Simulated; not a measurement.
K2MgF4 at 2 levels of theory: results, times and hardware

The system is a periodic cell of composition K2MgF4. A relaxation of cell and atoms at the r²SCAN+rVV10 level (7 atoms, 4×8×4 k mesh) finished in 81 s, on 4 threads of an Arm Neoverse V1. Every run below took under five minutes.

Starting cell: 7 atoms, edges of 6.458, 3.179 and 6.225 Å, angles of 90°, 90.1° and 90°, 18.26 Å³ per atom. Relaxation of cell and atoms, run with an electronic-structure code. Settings: plane waves to 500 eV with PAW; a 4×8×4 k mesh; no spin polarisation. r²SCAN+rVV10 took 81 s on 4 threads of an Arm Neoverse V1. Result: relaxed volume 18.01 Å³/atom, gap 6.15 eV.

Starting cell: 7 atoms, space group P1, edges of 6.453, 3.166 and 6.208 Å, angles of 90.2°, 90.4° and 88.9°, 18.12 Å³ per atom. Relaxation of cell and atoms, computed with an electronic-structure code. Settings: plane waves to 420 eV with PAW; a 4×6×4 k mesh; no spin polarisation. PBEsol took 2.1 min on 4 threads of an Arm Neoverse V1. Result: relaxed volume 18.61 Å³/atom, gap 5.80 eV.

The r²SCAN+rVV10 run was launched with:
    dft run input.yaml --threads 4 --pin off --max-ram 4608MiB --backend cpu --events-out ev --progress --plain --runs-dir out

Times are wall-clock times, each measured once on a host shared with other jobs, which makes it rough. The program was a development build of December 2026, and later builds may differ in speed. Gaps are read on the k mesh, which can miss the band edges. The results hold for the settings shown, and need not be converged.
